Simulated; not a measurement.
# What LDA and CCSD(T) cost for CH6OSSi

CH6OSSi (SMILES O[SiH2]CS) has 10 atoms, and is taken here as neutral and with spin multiplicity 1. A run at the CCSD(T)/def2-TZVPP level (230 basis functions) took 94 s, on 2 threads of an AMD EPYC 7B13 (Zen 3). Every run below took under five minutes.

Neighbour distances include: Si–O 1.64 Å, C–S 1.82 Å, Si–C 1.88 Å, S–H 1.34 Å. Single points, computed with an electronic-structure code. Hardware for each run: 2 threads of an AMD EPYC 7B13 (Zen 3).

| Method | Basis | Energy (hartree) | Correlation energy (hartree) | HOMO–LUMO gap (eV) | Dipole (D) | Wall time | Notes |
| --- | --- | --- | --- | --- | --- | --- | --- |
| LDA | def2-TZVPP (230 functions) | −801.27364 | – | 4.93 | – | 1.6 s |  |
| BLYP-D4 | def2-TZVPP (230 functions) | −804.71376 | – | 4.97 | – | 2.3 s |  |
| B97M-V | def2-TZVPP (230 functions) | −804.54680 | – | 5.57 | – | 9.5 s |  |
| r²SCAN-D4 | def2-TZVPP (230 functions) | −804.63050 | – | 5.57 | 1.15 | 5.5 s | also forces |
| HSE06-D4 | def2-TZVPP (230 functions) | −804.33796 | – | 6.38 | – | 3.9 s |  |
| PBE0-D4 | def2-TZVPP (230 functions) | −804.35852 | – | 7.16 | – | 3.6 s |  |
| r²SCAN0-D4 | def2-TZVPP (230 functions) | −804.60922 | – | 7.53 | – | 5.5 s |  |
| PBE-QIDH | def2-TZVPP (230 functions) | −804.16945 | – | – | – | 6.5 s | 12 frozen orbitals |
| MP2 | def2-QZVPP (434 functions) | −803.61768 | −0.77845 | – | – | 23 s | 12 frozen orbitals |
| RPA@PBE | def2-TZVPP (230 functions) | −803.97416 | −1.21351 | – | – | 5.5 s | 12 frozen orbitals |
| CCSD(T) | def2-TZVPP (230 functions) | −803.61092 | −0.79806 | – | – | 94 s | 12 frozen orbitals |

With matching settings and hardware, PBE-QIDH/def2-TZVPP took about 4.2 times as long as LDA/def2-TZVPP, RPA@PBE/def2-TZVPP about 3.5 times and CCSD(T)/def2-TZVPP about 60 times. No ratio to LDA/def2-TZVPP is drawn for r²SCAN-D4/def2-TZVPP or MP2/def2-QZVPP, since the runs differ in settings.

The CCSD(T)/def2-TZVPP run was launched with `dft run in.yaml --threads 2 --pin off --events-out ev --progress --plain --max-ram 4352MiB`.

Times are wall-clock times, each measured once on a shared host, where other jobs can slow it. The program was a development build of December 2026, and later builds may differ in speed. Unless noted, its times include a search for a lower state from other starts. The results hold for the settings shown, and need not be converged.
